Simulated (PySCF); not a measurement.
# How long does B3LYP take for C3H9GeN?

C3H9GeN (SMILES C=NC[CH2][GeH3]) has 14 atoms, and is taken here as neutral and with spin multiplicity 1. An NMR calculation at the B3LYP/pcSseg-1 level (154 basis functions) took 18 s in PySCF, on 1 thread of an Arm Neoverse V1. Every run below took under a minute.

Neighbour distances include: Ge–C 1.97 Å, C–N 1.26 to 1.44 Å, C–C 1.52 Å, Ge–H 1.54 to 1.55 Å. NMR calculations, run with PySCF 2.14.0 (with in-house routines). Settings: pcSseg-1 (154 functions); density fitting. Each run used 1 thread of an Arm Neoverse V1.

| Method | Mean C shielding (ppm) | Mean H shielding (ppm) | HOMO–LUMO gap (eV) | Wall time |
| --- | --- | --- | --- | --- |
| OPBE | 109.2 | 27.21 | 4.50 | 23 s |
| PBE | 100.7 | 27.15 | 4.41 | 23 s |
| B3LYP | 100.0 | 27.44 | 6.54 | 18 s |
| PBE0 | 106.0 | 27.30 | 7.03 | 17 s |
| WP04 | 93.2 | 27.87 | 5.96 | 20 s |

On like hardware and at like settings, PBE0 took about 0.73 times as long as PBE. A ratio under one can come from fewer iterations or a quieter host. No ratio to PBE is drawn for B3LYP or WP04, because of possibly different loads on the hosts.

Each time is the wall time of a single run on a shared host, where other jobs can slow it. Results belong to these settings; their convergence is not shown here.
